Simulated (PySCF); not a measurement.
# How long does PBE0 take for C7H15OPS?

C7H15OPS (SMILES C=CCP(=O)(CC)CSC) has 25 atoms, and is taken here as neutral and with spin multiplicity 1. An NMR calculation at the PBE0/pcSseg-1 level (259 basis functions) took 2.0 min in PySCF, on 1 thread of an Arm Neoverse N1. Every run below took under five minutes.

Neighbour distances include: P–O 1.50 Å, C–S 1.81 Å, C–P 1.82 to 1.84 Å, C–C 1.33 to 1.52 Å. NMR calculations, run with PySCF 2.14.0 (with in-house routines). Settings: pcSseg-1 (259 functions); density fitting. Each run used 1 thread of an Arm Neoverse N1.

| Method | Mean C shielding (ppm) | Mean H shielding (ppm) | HOMO–LUMO gap (eV) | Wall time | Notes |
| --- | --- | --- | --- | --- | --- |
| KT2 | 130.6 | 28.53 | 4.13 | 2.5 min |  |
| PBE0 | 130.1 | 28.59 | 6.35 | 2.0 min | continuum solvent, cyclohexane |

No cost ratio is given, since the runs differ in settings.

Times are wall-clock times, each measured once on a shared host, where other jobs can slow it. The results hold for the settings shown, and need not be converged.
